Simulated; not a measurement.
# RbBr2 at 3 levels of theory: results, times and hardware

RbBr2 has 3 atoms, and is taken here with a charge of +1 and with spin multiplicity 3, which need not be its ground state. A run at the PBE0-D4/def2-TZVP level (129 basis functions) took 2.5 s, on 4 threads of an AMD EPYC 9R45 (Zen 5).

Neighbour distances: Rb–Br 3.20 Å, Br–Br 2.96 Å. Single points, computed with an electronic-structure code. Settings: def2-TZVP (129 functions); unrestricted; no search from other starts; core potential. Each one ran with 4 threads of an AMD EPYC 9R45 (Zen 5).

| Method | Energy (hartree) | Wall time | Notes |
| --- | --- | --- | --- |
| PBE-D4 | −5171.41150 | 0.90 s | started from an earlier run |
| r²SCAN-D4 | −5172.16409 | 1.7 s | started from an earlier run |
| PBE0-D4 | −5171.57564 | 2.5 s |  |

No ratio to PBE-D4 is drawn for r²SCAN-D4 or PBE0-D4, because of different settings or a start from an earlier run.

The PBE0-D4 run was launched with `dft run in.yaml --threads 4 --pin off --events-out ev --progress --plain --max-ram 3916MiB`.

Times are wall-clock times, each measured once on a host shared with other jobs, which makes it rough. The times of the program are those of a development build of December 2026. The results hold for the settings shown, and need not be converged.
